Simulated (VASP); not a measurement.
# Timings for Rb2AgBiI6: PBEsol and r²SCAN

The system is a crystal of composition Rb2AgBiI6. A run at the r²SCAN level (10 atoms, 4×4×4 k mesh) finished in 15 min in VASP, with 1 MPI rank on an Intel Xeon.

Cell: 10 atoms, space group Fm-3m, edges of 8.625 Å, angles of 60°, 45.37 Å³ per atom. Single points with forces and stress, run with VASP 6.6.1. Settings: a 4×4×4 k mesh; no spin polarisation. Hardware for each run: 1 MPI rank on an Intel Xeon.
- PBEsol (plane waves to 500 eV with PAW (Ag, Bi_d, I, Rb_sv)): 3.1 min; gap 0.74 eV, pressure −1.3 GPa, largest force 0.049 eV/Å
- r²SCAN (plane waves to 550 eV with PAW (Ag, Bi_d, I, Rb_sv)): 15 min; gap 1.11 eV, pressure −0.5 GPa, largest force 0.037 eV/Å

No cost ratio is given, since the runs differ in settings. The time of r²SCAN includes a first step with PBE, which took 4.5 min.

Each step of the r²SCAN run was launched with `mpirun -np 1 vasp_std > vasp.out`.

Times are wall-clock times, each measured once on a shared host, where other jobs can slow it. Gaps are read on the k mesh, which can miss the band edges. The results hold for the settings shown, and need not be converged.
